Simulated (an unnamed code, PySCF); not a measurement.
# How long does CCSD(T) take for CH8SiSn?

CH8SiSn (SMILES C[SiH2][SnH3]) has 11 atoms, and is taken here as neutral and with spin multiplicity 1. A run at the CCSD(T)/def2-TZVPP level (235 basis functions) finished in 99 s in the unnamed code, on 4 threads of an Arm Neoverse V2.

Neighbour distances include: Sn–Si 2.56 Å, Si–C 1.88 Å, Sn–H 1.71 Å, Si–H 1.49 Å. Single points, run with the unnamed code. Settings: core potential. Hardware for each run: 4 threads of an Arm Neoverse V2.

| Method | Basis | Energy (hartree) | Correlation energy (hartree) | HOMO–LUMO gap (eV) | Dipole (D) | Wall time | Notes |
| --- | --- | --- | --- | --- | --- | --- | --- |
| LDA | def2-TZVPP (235 functions) | −544.78259 | – | 5.77 | – | 1.0 s |  |
| BLYP-D4 | def2-TZVPP (235 functions) | −546.63937 | – | 5.82 | – | 1.8 s |  |
| B97M-V | def2-TZVPP (235 functions) | −546.65658 | – | 6.26 | – | 8.0 s |  |
| r²SCAN-D4 | def2-TZVPP (235 functions) | −546.74910 | – | 6.44 | 1.27 | 3.7 s | also forces |
| BHLYP-D4 | def2-TZVPP (235 functions) | −546.63341 | – | 9.33 | – | 2.4 s |  |
| HSE06-D4 | def2-TZVPP (235 functions) | −546.54479 | – | 6.91 | – | 2.4 s |  |
| PBE0-D4 | def2-TZVPP (235 functions) | −546.55717 | – | 7.66 | – | 2.4 s |  |
| PBE-QIDH | def2-TZVPP (235 functions) | −546.26478 | – | – | – | 4.4 s | 10 frozen orbitals |
| MP2 | def2-QZVPP (449 functions) | −545.71918 | −0.88327 | – | – | 15 s | 10 frozen orbitals |
| RPA@PBE | def2-TZVPP (235 functions) | −545.86757 | −1.09215 | – | – | 4.2 s | 10 frozen orbitals |
| CCSD(T) | def2-TZVPP (235 functions) | −545.53966 | −0.71652 | – | – | 99 s | 10 frozen orbitals |

At the same numerical settings on the same kind of machine, PBE-QIDH/def2-TZVPP took about 4.4 times as long as LDA/def2-TZVPP, RPA@PBE/def2-TZVPP about 4.2 times and CCSD(T)/def2-TZVPP about 99 times. No ratio to LDA/def2-TZVPP is drawn for r²SCAN-D4/def2-TZVPP or MP2/def2-QZVPP, since the runs differ in settings.

Neighbour distances include: Sn–Si 2.56 Å, Si–C 1.88 Å, Sn–H 1.71 Å, Si–H 1.49 Å. Single points, computed with PySCF 2.14.0. Hardware for each run: 1 thread of an Intel Xeon at 2.5 GHz (Skylake/Cascade Lake).

| Method | Basis | Energy (hartree) | Correlation energy (hartree) | HOMO–LUMO gap (eV) | Dipole (D) | Notes |
| --- | --- | --- | --- | --- | --- | --- |
| HF | def2-SVP (98 functions) | −544.66637 | – | 13.29 | 1.12 | core potential; also forces |
| PBE0 | def2-SVP (98 functions) | −546.39389 | – | 7.96 | 1.13 | core potential; also forces |
| MP2 | 3-21G (69 functions) | −6326.14978 | −0.20270 | – | – | 24 frozen orbitals; also forces |
| CCSD(T) | def2-SVP (98 functions) | −545.10882 | −0.44245 | – | – | 10 frozen orbitals; core potential |

No ratio to HF/def2-SVP is drawn for PBE0/def2-SVP, MP2/3-21G or CCSD(T)/def2-SVP, because of different settings or possibly different loads on the hosts.

The CCSD(T)/def2-TZVPP run was launched with `dft run in.yaml --threads 4 --pin off --events-out ev --progress --plain --max-ram 10444MiB`.

Each time is the wall time of a single run on a shared host, where other jobs can slow it. The unnamed code was a development build of December 2026, and later builds may differ in speed. Unless noted, its times include a search for a lower state from other starts. The results hold for the settings shown, and need not be converged.
